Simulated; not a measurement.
# C2H3F3Ge: results and run times by method

C2H3F3Ge (SMILES C=[C](F)[GeH]([F])[F]) has 9 atoms, and is taken here as neutral and with spin multiplicity 1. A run at the r²SCAN-D4/def2-SVP level (117 basis functions) needed 2.3 s, on 2 threads of an Intel Xeon Platinum 8259CL (Cascade Lake).

Neighbour distances include: Ge–F 1.74 Å, Ge–C 1.98 Å, C–F 1.35 Å, C–C 1.32 Å. Single points, run with an electronic-structure code. Hardware for each run: 2 threads of an Intel Xeon Platinum 8259CL (Cascade Lake).

| Method | Basis | Energy (hartree) | HOMO–LUMO gap (eV) | Wall time | Notes |
| --- | --- | --- | --- | --- | --- |
| r²SCAN-D4 | def2-SVP (117 functions) | −2453.85417 | 5.50 | 2.3 s | no search from other starts |
| HF | STO-3G (46 functions) | −2422.40719 | – | 0.44 s |  |

No cost ratio is given, since the runs differ in settings.

The r²SCAN-D4/def2-SVP run was launched with `dft run input.yaml --threads 2 --pin off --max-ram 5220MiB --events-out events.jsonl --progress --plain --runs-dir runs`.

Each time is the wall time of a single run on a shared host, where other jobs can slow it. The program was a development build of December 2026, and later builds may differ in speed. Unless noted, its times include a search for a lower state from other starts. The results hold for the settings shown, and need not be converged.
